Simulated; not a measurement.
# Timings for C3H3F3O: HF and r²SCAN

C3H3F3O (SMILES COC(F)=C(F)F) has 10 atoms, and is taken here as neutral and with spin multiplicity 1. A run at the r²SCAN-D4/def2-SVP level (113 basis functions) needed 1.8 s, on 2 threads of an Arm Neoverse V2. Every run below took under ten seconds.

Neighbour distances: C–F 1.33 to 1.34 Å, C–O 1.34 to 1.42 Å, C–C 1.33 Å, C–H 1.09 Å. Single points, computed with an electronic-structure code. Hardware for each run: 2 threads of an Arm Neoverse V2.

| Method | Basis | Energy (hartree) | Wall time | Notes |
| --- | --- | --- | --- | --- |
| r²SCAN-D4 | def2-SVP (113 functions) | −490.20099 | 1.8 s | no search from other starts |
| HF | STO-3G (38 functions) | −481.86183 | 0.16 s |  |

No cost ratio is given, since the runs differ in settings.

The r²SCAN-D4/def2-SVP run was launched with `dft run input.yaml --threads 2 --pin off --max-ram 4350MiB --events-out events.jsonl --progress --plain --runs-dir runs`.

Each time is the wall time of a single run on a shared host, where other jobs can slow it. The times of the program are those of a development build of December 2026. Unless noted, its times include a search for a lower state from other starts. The results hold for the settings shown, and need not be converged.
